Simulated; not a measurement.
Timings for C2H8AlB: HF and r²SCAN

C2H8AlB (SMILES BC[CH2][AlH2]) has 12 atoms, and is taken here as neutral and with spin multiplicity 1. A run at the r²SCAN-D4/def2-SVP level (100 basis functions) finished in 2.6 s, on 1 thread of an Intel Xeon 6975P-C (Granite Rapids). Every run below took under ten seconds.

Neighbour distances include: Al–C 2.00 Å, C–C 1.55 Å, B–C 1.56 Å, Al–H 1.55 to 1.56 Å. Single points, computed with an electronic-structure code. Hardware for each run: 1 thread of an Intel Xeon 6975P-C (Granite Rapids).

Method     Basis                     Energy (hartree)  Wall time  Notes
r²SCAN-D4  def2-SVP (100 functions)  −347.98564        2.6 s      no search from other starts
HF         STO-3G (32 functions)     −342.82596        0.24 s

No ratio is drawn from the two times, since the runs differ in settings.

The r²SCAN-D4/def2-SVP run was launched with:
    dft run input.yaml --threads 1 --pin off --max-ram 2610MiB --events-out events.jsonl --progress --plain --runs-dir runs

Each time is the wall time of a single run on a host shared with other jobs, which makes it rough. The program was a development build of December 2026, and later builds may differ in speed. Unless noted, its times include a search for a lower state from other starts. Results belong to these settings; their convergence is not shown here.
